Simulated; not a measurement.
# LuTe3 at 3 levels of theory: results, times and hardware

The system is a crystal of composition LuTe3. A relaxation of cell and atoms at the r²SCAN level (8 atoms, 8×8×8 k mesh) took 5.5 min, on 8 threads of an Arm Neoverse V2.

Starting cell: 8 atoms, space group Cmcm, edges of 13.152, 13.152 and 4.321 Å, angles of 90°, 90° and 161.1°, 30.25 Å³ per atom. Relaxations of cell and atoms, computed with an electronic-structure code. Settings: an 8×8×8 k mesh; no spin polarisation.
- PBE (plane waves to 420 eV with PAW): 11 min on 8 threads of an Intel Xeon Platinum 8488C (Sapphire Rapids); relaxed volume 31.20 Å³/atom, no gap
- PBEsol (plane waves to 420 eV with PAW; also fields on a grid): 97 s on 8 threads of an AMD EPYC 9R45 (Zen 5); relaxed volume 28.45 Å³/atom, no gap
- r²SCAN (plane waves to 500 eV with PAW): 5.5 min on 8 threads of an Arm Neoverse V2; relaxed volume 30.04 Å³/atom, no gap

No ratio to PBE is drawn for r²SCAN, since the runs differ in hardware and settings.

The r²SCAN run was launched with `dft run input.yaml --threads 8 --pin off --max-ram 14336MiB --backend cpu --events-out ev --progress --plain --runs-dir out`.

Times are wall-clock times, each measured once on a host shared with other jobs, which makes it rough. The times of the program are those of a development build of December 2026. Results belong to these settings; their convergence is not shown here.
